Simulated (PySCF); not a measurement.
# Timings for C5H12OSi: B97-D and PBE0

C5H12OSi (SMILES O[SiH]1CCCCC1) has 19 atoms, and is taken here as neutral and with spin multiplicity 1. An NMR calculation at the PBE0/pcSseg-1 level (186 basis functions) finished in 37 s in PySCF, on 1 thread of an Arm Neoverse V1. Every run below took under a minute.

Neighbour distances include: Si–O 1.63 Å, Si–C 1.90 Å, C–C 1.53 Å, Si–H 1.46 Å. NMR calculations with field gradients, computed with PySCF 2.14.0 (with in-house routines). Settings: pcSseg-1 (186 functions); density fitting. Each one ran with 1 thread of an Arm Neoverse V1.
- B97-D: 43 s; mean C shielding 153.6 ppm, mean H shielding 30.27 ppm, HOMO–LUMO gap 6.32 eV
- PBE0 (also fields on a grid): 37 s; mean C shielding 160.8 ppm, mean H shielding 30.19 ppm, HOMO–LUMO gap 8.36 eV

No ratio is drawn from the two times, since the runs differ in settings.

Each time is the wall time of a single run on a host shared with other jobs, which makes it rough. Results belong to these settings; their convergence is not shown here.
